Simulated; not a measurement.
# What PBE and PBE0 cost for CH5FO4W

CH5FO4W has 12 atoms, and is taken here as neutral and with spin multiplicity 1. A geometry optimisation at the PBE0-D4/def2-TZVP level (256 basis functions) took 2.0 min, on one NVIDIA H100 GPU and 2 threads of an AMD EPYC 7R13 (Zen 3). Every run below took under five minutes.

Neighbour distances at the start include: W–F 1.93 Å, W–O 1.69 to 1.89 Å, W–C 2.80 Å, C–O 1.41 Å. Geometry optimisation, run with an electronic-structure code. Settings: def2-TZVP (256 functions); core potential. PBE0-D4 took 2.0 min on one NVIDIA H100 GPU and 2 threads of an AMD EPYC 7R13 (Zen 3). Result: energy −508.90216 hartree, dipole 3.19 D.

Neighbour distances at the start include: W–F 2.08 Å, W–O 2.04 to 2.54 Å, W–C 2.84 Å, C–O 1.37 Å. Geometry optimisation, run with an electronic-structure code. Settings: def2-SVP (141 functions); core potential. PBE-D4 took 31 s on 4 threads of an AMD EPYC 9R45 (Zen 5). Result: energy −508.43756 hartree, dipole 3.59 D.

The PBE0-D4/def2-TZVP run was launched with `dft run in.yaml --threads 2 --pin off --events-out ev --progress --plain --max-ram 22528MiB --backend cuda --devices 0, --max-vram 18GiB`.

Times are wall-clock times, each measured once on a shared host, where other jobs can slow it. Other jobs may have used the GPU too. The times of the program are those of a development build of December 2026. Unless noted, its times include a search for a lower state from other starts. The results hold for the settings shown, and need not be converged.
